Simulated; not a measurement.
# C2H4BFO2: results and run times by method

C2H4BFO2 (SMILES COC1OB1F) has 10 atoms, and is taken here as neutral and with spin multiplicity 1. A run at the CCSD(T)/def2-TZVPP level (242 basis functions) took 3.1 min, on 4 threads of an Arm Neoverse V1. Every run below took under five minutes.

Neighbour distances include: C–O 1.34 to 1.57 Å, B–F 1.31 Å, B–O 1.32 Å, B–C 1.51 Å. Single points, run with an electronic-structure code. Hardware for each run: 4 threads of an Arm Neoverse V1.

| Method | Basis | Energy (hartree) | Correlation energy (hartree) | HOMO–LUMO gap (eV) | Dipole (D) | Wall time | Notes |
| --- | --- | --- | --- | --- | --- | --- | --- |
| PBE-D4 | def2-TZVPP (242 functions) | −353.56326 | – | 6.11 | 2.37 | 2.2 s | also forces |
| r²SCAN-D4 | def2-TZVPP (242 functions) | −353.77363 | – | 6.77 | 2.41 | 4.1 s | also forces |
| PBE0-D4 | def2-TZVPP (242 functions) | −353.56907 | – | 8.61 | – | 2.6 s |  |
| ωB97M-V | def2-TZVPP (242 functions) | −353.83860 | – | 12.62 | 2.49 | 9.5 s | also forces |
| ωB97X-V | def2-TZVPP (242 functions) | −353.83507 | – | 13.20 | – | 7.0 s |  |
| B2PLYP | def2-TZVPP (242 functions) | −353.70675 | – | – | – | 5.0 s | 6 frozen orbitals |
| MP2 | def2-QZVPP (462 functions) | −353.34552 | −1.23189 | – | – | 20 s | 6 frozen orbitals |
| CCSD(T) | def2-TZVPP (242 functions) | −353.30446 | −1.20706 | – | – | 3.1 min | 6 frozen orbitals |

With matching settings and hardware, r²SCAN-D4/def2-TZVPP took about 1.9 times as long as PBE-D4/def2-TZVPP, and ωB97M-V/def2-TZVPP about 4.3 times. No ratio to PBE-D4/def2-TZVPP is drawn for the other higher levels, since the runs differ in settings.

The CCSD(T)/def2-TZVPP run was launched with `dft run in.yaml --threads 4 --pin off --events-out ev --progress --plain --max-ram 10444MiB`.

Each time is the wall time of a single run on a host shared with other jobs, which makes it rough. The program was a development build of December 2026, and later builds may differ in speed. Unless noted, its times include a search for a lower state from other starts. Results belong to these settings; their convergence is not shown here.
